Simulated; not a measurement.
# CH5F3GaN at 2 levels of theory: results, times and hardware

CH5F3GaN has 11 atoms, and is taken here as neutral and with spin multiplicity 1. A run at the r²SCAN-D4/def2-SVP level (127 basis functions) finished in 2.8 s, on 2 threads of an Arm Neoverse V2.

Neighbour distances: C–F 1.34 to 1.35 Å, C–N 1.39 Å, Ga–H 1.55 to 1.56 Å, N–H 1.02 Å. No bond of normal length joins CH2F3N and GaH3, which come within 2.50 Å. Single points, run with an electronic-structure code. Each run used 2 threads of an Arm Neoverse V2.

| Method | Basis | Energy (hartree) | HOMO–LUMO gap (eV) | Wall time | Notes |
| --- | --- | --- | --- | --- | --- |
| r²SCAN-D4 | def2-SVP (127 functions) | −2319.48492 | 6.01 | 2.8 s | no search from other starts |
| HF | STO-3G (48 functions) | −2289.00542 | – | 0.32 s |  |

No ratio is drawn from the two times, since the runs differ in settings.

The r²SCAN-D4/def2-SVP run was launched with `dft run input.yaml --threads 2 --pin off --max-ram 6090MiB --events-out events.jsonl --progress --plain --runs-dir runs`.

Each time is the wall time of a single run on a shared host, where other jobs can slow it. The times of the program are those of a development build of December 2026. Unless noted, its times include a search for a lower state from other starts. The results hold for the settings shown, and need not be converged.
